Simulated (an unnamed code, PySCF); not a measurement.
# C2H7GeNO2 at 4 levels of theory: results, times and hardware

C2H7GeNO2 (SMILES NC(=O)C[O][GeH3]) has 13 atoms, and is taken here as neutral and with spin multiplicity 1. A run at the CCSD(T)/def2-SVP level (137 basis functions) took 27 s in the unnamed code, on 4 threads of an Arm Neoverse V1.

Neighbour distances include: Ge–O 1.79 Å, C–O 1.22 to 1.41 Å, C–N 1.35 Å, C–C 1.53 Å. Single points, run with the unnamed code. Each run used 4 threads of an Arm Neoverse V1.

| Method | Basis | Energy (hartree) | Correlation energy (hartree) | Wall time | Notes |
| --- | --- | --- | --- | --- | --- |
| MP2 | def2-TZVPP (301 functions) | −2360.75915 | −1.26143 | 6.9 s | 14 frozen orbitals |
| CCSD(T) | def2-SVP (137 functions) | −2359.99703 | −1.10136 | 27 s | 14 frozen orbitals |

No ratio is drawn from the two times, since the runs differ in settings.

Another geometry was used too. Neighbour distances include: Ge–O 1.76 Å, C–O 1.21 to 1.41 Å, C–N 1.34 Å, C–C 1.53 Å. TDDFT calculation with polarisability, computed with PySCF 2.14.0 (with in-house routines). Settings: def2-SVPD (200 functions); density fitting; PBE0 (6 singlets and 2 triplets). Result: lowest singlet excitation 5.81 eV, HOMO–LUMO gap 7.03 eV.

Neighbour distances include: Ge–O 1.76 Å, C–O 1.21 to 1.41 Å, C–N 1.34 Å, C–C 1.53 Å. Single point, computed with the unnamed code. Settings: def2-SVP (137 functions); no search from other starts. r²SCAN-D4 took 1.8 s on 4 threads of an Arm Neoverse V1. Result: energy −2362.01273 hartree.

The CCSD(T)/def2-SVP run was launched with `dft run input.yaml --threads 4 --pin off --max-ram 7830MiB --events-out events.jsonl --progress --plain --runs-dir runs`.

Each time is the wall time of a single run on a host shared with other jobs, which makes it rough. The unnamed code was a development build of December 2026, and later builds may differ in speed. Unless noted, its times include a search for a lower state from other starts. Results belong to these settings; their convergence is not shown here.
